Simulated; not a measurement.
What HF and r²SCAN cost for C4H5NO2

C4H5NO2 (SMILES C=NC(=C)C(=O)O) has 12 atoms, and is taken here as neutral and with spin multiplicity 1. A run at the r²SCAN-D4/def2-SVP level (123 basis functions) finished in 2.4 s, on 2 threads of an Intel Xeon at 2.7 GHz. Every run below took under ten seconds.

Neighbour distances include: C–O 1.20 to 1.34 Å, C–N 1.25 to 1.38 Å, C–C 1.34 to 1.49 Å, O–H 0.97 Å. Single points, computed with an electronic-structure code. Each one ran with 2 threads of an Intel Xeon at 2.7 GHz.

Method     Basis                     Energy (hartree)  Wall time  Notes
r²SCAN-D4  def2-SVP (123 functions)  −360.13207        2.4 s      no search from other starts
HF         STO-3G (40 functions)     −353.83877        0.39 s

No ratio is drawn from the two times, since the runs differ in settings.

The r²SCAN-D4/def2-SVP run was launched with:
    dft run input.yaml --threads 2 --pin off --max-ram 4350MiB --events-out events.jsonl --progress --plain --runs-dir runs

Times are wall-clock times, each measured once on a host shared with other jobs, which makes it rough. The times of the program are those of a development build of December 2026. Unless noted, its times include a search for a lower state from other starts. Results belong to these settings; their convergence is not shown here.
